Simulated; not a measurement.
# How long does r²SCAN take for GdBi2O4Br?

The system is a crystal of composition GdBi2O4Br. A relaxation of cell and atoms at the r²SCAN level (8 atoms, 6×6×4 k mesh) took 73 s, on 8 threads of an Arm Neoverse V1. Every run below took under five minutes.

Starting cell: 8 atoms, space group P4/mmm, edges of 3.909, 3.909 and 9.202 Å, angles of 90°, 17.57 Å³ per atom. Relaxations of cell and atoms, computed with an electronic-structure code. Further output: populations. Settings: a 6×6×4 k mesh; spin-polarised.
- PBE+U (plane waves to 420 eV with PAW; U = 6 eV on Gd; also fields on a grid): 51 s on 8 threads of an Arm Neoverse V2; relaxed volume 18.27 Å³/atom, gap 1.29 eV, net moment 7.00 μB
- PBEsol+U (plane waves to 420 eV with PAW; U = 6 eV on Gd; also fields on a grid): 33 s on 8 threads of an Arm Neoverse V2; relaxed volume 17.27 Å³/atom, gap 1.16 eV, net moment 7.00 μB
- r²SCAN (plane waves to 500 eV with PAW): 73 s on 8 threads of an Arm Neoverse V1; relaxed volume 17.70 Å³/atom, gap 1.69 eV, net moment 7.00 μB

No ratio to PBE+U is drawn for r²SCAN, since the runs differ in hardware and settings.

The r²SCAN run was launched with `dft run input.yaml --threads 8 --pin off --max-ram 14336MiB --backend cpu --events-out ev --progress --plain --runs-dir out`.

Times are wall-clock times, each measured once on a host shared with other jobs, which makes it rough. The times of the program are those of a development build of December 2026. Gaps are read on the k mesh, which can miss the band edges. Some runs may not have reached the lowest state. The results hold for the settings shown, and need not be converged.
